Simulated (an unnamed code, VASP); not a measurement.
# YNi2As2 at 2 levels of theory: results, times and hardware

The system is a crystal of composition YNi2As2. A run at the HSE06 level (5 atoms, 3×3×3 k mesh) took 39 min in VASP, with 1 MPI rank on an Intel Xeon Platinum 8375C (Ice Lake).

Starting cell: 5 atoms, space group I4/mmm, edges of 3.990, 3.990 and 5.589 Å, angles of 69.1°, 69.1° and 90°, 15.36 Å³ per atom. Relaxation of the atoms, run with the unnamed code. Further output: DOS, Bader charges, populations and fields on a grid. Settings: plane waves to 420 eV with fully relativistic PAW; a 5×5×5 k mesh; noncollinear spin; started from an earlier run; PBE+SOC on 2 threads of an AMD EPYC 9R14 (Zen 4). Result: no gap.

Another cell: 5 atoms, space group I4/mmm, edges of 3.922, 3.922 and 5.494 Å, angles of 69.1°, 69.1° and 90°, 14.59 Å³ per atom. Single point with forces and stress, run with VASP 6.6.1. Settings: plane waves to 520 eV with PAW (As, Ni, Y_sv); a 3×3×3 k mesh; no spin polarisation. HSE06 took 39 min with 1 MPI rank on an Intel Xeon Platinum 8375C (Ice Lake). Result: no gap, pressure 10.7 GPa, largest force 0.581 eV/Å.

The forces show that the atoms are well away from equilibrium. The time of HSE06 includes a first step with PBE, which took 24 s.

Each step of the HSE06 run was launched with `mpirun -np 1 vasp_std > vasp.out`.

Times are wall-clock times, each measured once on a shared host, where other jobs can slow it. The 3×3×3 mesh is coarse, and a denser one would cost more. Results belong to these settings; their convergence is not shown here.
